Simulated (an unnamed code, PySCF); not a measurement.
# C5H6Si: results and run times by method

C5H6Si (SMILES C#CC#CC[SiH3]) has 12 atoms, and is taken here as neutral and with spin multiplicity 1. A run at the CCSD(T)/def2-SVP level (118 basis functions) took 17 s in the unnamed code, on 2 threads of an Arm Neoverse V2.

Neighbour distances: Si–C 1.91 Å, C–C 1.22 to 1.45 Å, Si–H 1.49 Å, C–H 1.07 to 1.10 Å. Single points, run with the unnamed code. Hardware for each run: 2 threads of an Arm Neoverse V2.
- MP2 (def2-TZVPP, 281 functions; 10 frozen orbitals): 10 s; energy −482.61751 hartree, correlation energy −0.89769 hartree
- CCSD(T) (def2-SVP, 118 functions; 10 frozen orbitals): 17 s; energy −482.22648 hartree, correlation energy −0.82225 hartree

No ratio is drawn from the two times, since the runs differ in settings.

Another geometry was used too. Neighbour distances: Si–C 1.91 Å, C–C 1.22 to 1.44 Å, Si–H 1.49 Å, C–H 1.07 to 1.10 Å. TDDFT calculation with polarisability, run with PySCF 2.14.0 (with in-house routines). Settings: def2-SVPD (172 functions); density fitting; continuum solvent, acetone; CAM-B3LYP (6 singlets). Result: lowest singlet excitation 4.61 eV, HOMO–LUMO gap 8.73 eV.

Another geometry was used too. Neighbour distances: Si–C 1.92 Å, C–C 1.20 to 1.44 Å, Si–H 1.46 Å, C–H 1.05 to 1.09 Å. Single point, run with the unnamed code. Settings: def2-SVP (118 functions); no search from other starts. r²SCAN-D4 took 2.4 s on 2 threads of an Arm Neoverse V2. Result: energy −483.11576 hartree, HOMO–LUMO gap 4.95 eV.

The CCSD(T)/def2-SVP run was launched with `dft run input.yaml --threads 2 --pin off --max-ram 5220MiB --events-out events.jsonl --progress --plain --runs-dir runs`.

Each time is the wall time of a single run on a host shared with other jobs, which makes it rough. The unnamed code was a development build of December 2026, and later builds may differ in speed. Unless noted, its times include a search for a lower state from other starts. The results hold for the settings shown, and need not be converged.
